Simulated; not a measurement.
The cost of calculations on C4H5ClOSi

C4H5ClOSi (SMILES O[SiH]1C=CC(Cl)=C1) has 12 atoms, and is taken here as neutral and with spin multiplicity 1. A run at the r²SCAN-D4/def2-SVP level (131 basis functions) finished in 1.5 s, on 2 threads of an Intel Xeon 6975P-C (Granite Rapids). Every run below took under ten seconds.

Neighbour distances include: C–Cl 1.73 Å, Si–O 1.62 Å, Si–C 1.89 Å, C–C 1.33 to 1.46 Å. Single points, run with an electronic-structure code. Each one ran with 2 threads of an Intel Xeon 6975P-C (Granite Rapids).

Method     Basis                     Energy (hartree)  HOMO–LUMO gap (eV)  Wall time  Notes
r²SCAN-D4  def2-SVP (131 functions)  −979.76674        3.26                1.5 s      no search from other starts
HF         STO-3G (48 functions)     −966.52265        –                   0.20 s

No cost ratio is given, since the runs differ in settings.

The r²SCAN-D4/def2-SVP run was launched with:
    dft run input.yaml --threads 2 --pin off --max-ram 5220MiB --events-out events.jsonl --progress --plain --runs-dir runs

Each time is the wall time of a single run on a shared host, where other jobs can slow it. The times of the program are those of a development build of December 2026. Unless noted, its times include a search for a lower state from other starts. Results belong to these settings; their convergence is not shown here.
